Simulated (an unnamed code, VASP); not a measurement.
# WI at 2 levels of theory: results, times and hardware

The system is a crystal of composition WI. A run at the PBE0 level (8 atoms, 3×2×1 k mesh) took 15 min in VASP, with 1 MPI rank on an Intel Xeon Platinum 8259CL (Cascade Lake).

Cell: 8 atoms, space group C2/m, edges of 3.887, 7.408 and 8.994 Å, angles of 94.9°, 77.5° and 105.2°, 30.49 Å³ per atom. Single point with forces and stress, run with VASP 6.6.1. Settings: plane waves to 520 eV with PAW (I, W_sv); a 3×2×1 k mesh; no spin polarisation. PBE0 (PRECFOCK = Fast) took 15 min with 1 MPI rank on an Intel Xeon Platinum 8259CL (Cascade Lake). Result: gap 1.11 eV, pressure −11.1 GPa, largest force 4.921 eV/Å.

The forces show that the atoms are well away from equilibrium. The time of PBE0 includes a first step with PBE, which took 67 s.

The cell is the same as above. Single point with forces, stress, bands on a path, DOS, Bader charges, populations and fields on a grid, computed with the unnamed code. Settings: plane waves to 420 eV with PAW; a 5×5×5 k mesh; no spin polarisation; started from an earlier run. PBE result: no gap, pressure −6.9 GPa, largest force 4.244 eV/Å.

The forces show that the atoms are well away from equilibrium.

Each step of the PBE0 run was launched with `mpirun -np 1 vasp_std > vasp.out`.

Each time is the wall time of a single run on a shared host, where other jobs can slow it. The unnamed code was a development build of December 2026. Gaps are read on the k mesh, which can miss the band edges. The 3×2×1 mesh is coarse, and a denser one would cost more. Results belong to these settings; their convergence is not shown here.
